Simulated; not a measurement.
# What PBEsol and HSE06 cost for In30SbO48

The system is a supercell of composition In30SbO48. A run at the HSE06 level (79 atoms, 1×1×1 shifted k mesh) needed 73 s, on one NVIDIA GB200 GPU and 8 threads of an Arm Neoverse V2.

Cell: 79 atoms, edges of 10.161 Å, angles of 90°, 13.28 Å³ per atom. Single point with forces, populations and analysis of states, run with an electronic-structure code. Settings: plane waves to 420 eV with PAW; a 1×1×1 shifted k mesh; spin-polarised; symmetry off. HSE06 took 73 s on one NVIDIA GB200 GPU and 8 threads of an Arm Neoverse V2. Result: gap 0.58 eV, largest force 1.015 eV/Å, net moment 1.00 μB.

The forces show that the atoms are well away from equilibrium.

Starting cell: 79 atoms, edges of 10.161 Å, angles of 90°, 13.28 Å³ per atom. Its atoms' positions may differ from those above. Relaxation of the atoms, computed with an electronic-structure code. Further output: populations. Settings: plane waves to 420 eV with PAW; a 1×1×1 shifted k mesh; spin-polarised; symmetry off. PBEsol took 16 s on one NVIDIA GB300 GPU and 8 threads of an Arm Neoverse V2. Result: gap 0.03 eV, net moment 1.00 μB.

The HSE06 run was launched with `dft run in.yaml --threads 8 --pin off --max-ram 118750MiB --runs-dir r --events-out ev --progress --plain --backend cuda --devices 0, --max-vram 170GiB`.

Each time is the wall time of a single run on a shared host, where other jobs can slow it. Other jobs may have used the GPU too. The program was a development build of December 2026, and later builds may differ in speed. With spin, its times can include a search for a lower state. Gaps lie between the cell's highest filled and lowest empty level on the k mesh. The results hold for the settings shown, and need not be converged.
